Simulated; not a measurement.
# Timings for C51H42N2: PBE and PBE0

C51H42N2 has 95 atoms, and is taken here with a charge of +1 and with spin multiplicity 2. A run at the PBE0-D4/def2-SVP level (952 basis functions) needed 28 s, on one NVIDIA H100 GPU and 4 threads of an AMD EPYC 7R13 (Zen 3).

Neighbour distances: C–N 1.18 to 1.45 Å, C–C 1.37 to 1.46 Å, C–H 1.10 to 1.11 Å. Single points, run with an electronic-structure code. Settings: def2-SVP (952 functions); unrestricted; no search from other starts; density fitting. Each run used one NVIDIA H100 GPU and 4 threads of an AMD EPYC 7R13 (Zen 3).
- PBE-D4 (started from an earlier run): 17 s; energy −2073.96474 hartree
- PBE0-D4: 28 s; energy −2074.11945 hartree

No ratio is drawn from the two times, since the runs differ in settings.

The PBE0-D4 run was launched with `dft run in.yaml --threads 4 --pin off --events-out ev --progress --plain --max-ram 66560MiB --backend cuda --devices 0, --max-vram 37GiB`.

Each time is the wall time of a single run on a shared host, where other jobs can slow it. Other jobs may have used the GPU too. The times of the program are those of a development build of December 2026. Results belong to these settings; their convergence is not shown here.
